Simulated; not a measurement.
# BSbS: results and run times by method

BSbS has 3 atoms, and is taken here as neutral and with spin multiplicity 1. A run at the CCSD(T)/def2-TZVPP level (123 basis functions) took 36 s, on 1 thread of an Arm Neoverse N1.

Neighbour distances: B–Sb 2.14 Å, B–S 1.66 Å. Single points, run with an electronic-structure code. Settings: core potential. Hardware for each run: 1 thread of an Arm Neoverse N1.
- PBE0 (def2-TZVPD, 139 functions; also forces): 11 s; energy −663.10874 hartree, HOMO–LUMO gap 1.08 eV, dipole 2.56 D
- CCSD(T) (def2-TZVPP, 123 functions; 10 frozen orbitals): 36 s; energy −662.08293 hartree, correlation energy −0.61515 hartree

No ratio is drawn from the two times, since the runs differ in settings.

Another geometry was used too. Neighbour distances: B–Sb 2.12 Å, B–S 1.62 Å. Single point, run with an electronic-structure code. Settings: def2-SVP (58 functions); no search from other starts; core potential. r²SCAN-D4 took 14 s on 1 thread of an Arm Neoverse N1. Result: energy −663.15936 hartree.

The CCSD(T)/def2-TZVPP run was launched with `dft run input.yaml --threads 1 --pin off --max-ram 2610MiB --events-out events.jsonl --progress --plain --runs-dir runs`.

Each time is the wall time of a single run on a shared host, where other jobs can slow it. The program was a development build of December 2026, and later builds may differ in speed. Unless noted, its times include a search for a lower state from other starts. The results hold for the settings shown, and need not be converged.
